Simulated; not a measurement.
# Timings for AlBSiH5Cl: r²SCAN, CCSD(T) and more

AlBSiH5Cl (SMILES [SiH3][BH2-][Al+][Cl]) has 9 atoms, and is taken here as neutral and with spin multiplicity 1. A run at the CCSD(T)/def2-SVP level (93 basis functions) needed 3.6 s, on 2 threads of an Intel Xeon Platinum 8259CL (Cascade Lake).

Neighbour distances include: Al–Cl 2.11 Å, B–Si 2.02 Å, Al–B 2.07 Å, Si–H 1.49 Å. Single points, run with an electronic-structure code. Each run used 2 threads of an Intel Xeon Platinum 8259CL (Cascade Lake).

| Method | Basis | Energy (hartree) | Correlation energy (hartree) | HOMO–LUMO gap (eV) | Dipole (D) | Wall time | Notes |
| --- | --- | --- | --- | --- | --- | --- | --- |
| PBE0 | def2-TZVPD (214 functions) | −1019.62212 | – | 5.63 | 2.52 | 7.8 s | also forces |
| MP2 | def2-TZVPP (227 functions) | −1018.51805 | −0.51148 | – | – | 4.8 s | 16 frozen orbitals |
| CCSD(T) | def2-SVP (93 functions) | −1018.10073 | −0.46647 | – | – | 3.6 s | 16 frozen orbitals |

No ratio to PBE0/def2-TZVPD is drawn for MP2/def2-TZVPP or CCSD(T)/def2-SVP, since the runs differ in settings.

Another geometry was used too. Neighbour distances include: Al–Cl 2.03 Å, B–Si 1.99 Å, Al–B 2.02 Å, Si–H 1.48 to 1.49 Å. Single point, computed with an electronic-structure code. Settings: def2-SVP (93 functions); no search from other starts. r²SCAN-D4 took 1.4 s on 2 threads of an Intel Xeon Platinum 8259CL (Cascade Lake). Result: energy −1019.57294 hartree, HOMO–LUMO gap 4.57 eV.

The CCSD(T)/def2-SVP run was launched with `dft run input.yaml --threads 2 --pin off --max-ram 4350MiB --events-out events.jsonl --progress --plain --runs-dir runs`.

Each time is the wall time of a single run on a host shared with other jobs, which makes it rough. The program was a development build of December 2026, and later builds may differ in speed. Unless noted, its times include a search for a lower state from other starts. Results belong to these settings; their convergence is not shown here.
